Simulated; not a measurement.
# The cost of calculations on Si2H4OBrCl

Si2H4OBrCl (SMILES Cl[SiH2]O[SiH2]Br) has 9 atoms, and is taken here as neutral and with spin multiplicity 3, which need not be its ground state. A run at the PBE0/def2-SVPD level (171 basis functions) took 25 s, on 2 threads of an Intel Xeon 6975P-C (Granite Rapids). Every run below took under a minute.

Neighbour distances: Si–Br 2.24 Å, Si–Cl 2.07 Å, Si–O 1.64 Å, Si–H 1.48 Å. Single point, run with an electronic-structure code. Settings: def2-SVPD (171 functions); unrestricted. PBE0 took 25 s on 2 threads of an Intel Xeon 6975P-C (Granite Rapids). Result: energy −3689.45196 hartree.

Another geometry was used too. Neighbour distances: Si–Br 2.20 Å, Si–Cl 2.00 Å, Si–O 1.61 to 1.62 Å, Si–H 1.45 Å. Single point, computed with an electronic-structure code. Settings: def2-SVP (120 functions); unrestricted; no search from other starts. r²SCAN-D4 took 3.0 s on 2 threads of an Intel Xeon 6975P-C (Granite Rapids). Result: energy −3690.06756 hartree.

The PBE0/def2-SVPD run was launched with `dft run input.yaml --threads 2 --pin off --max-ram 4350MiB --events-out events.jsonl --progress --plain --runs-dir runs`.

Each time is the wall time of a single run on a shared host, where other jobs can slow it. The program was a development build of December 2026, and later builds may differ in speed. Unless noted, its times include a search for a lower state from other starts. Results belong to these settings; their convergence is not shown here.
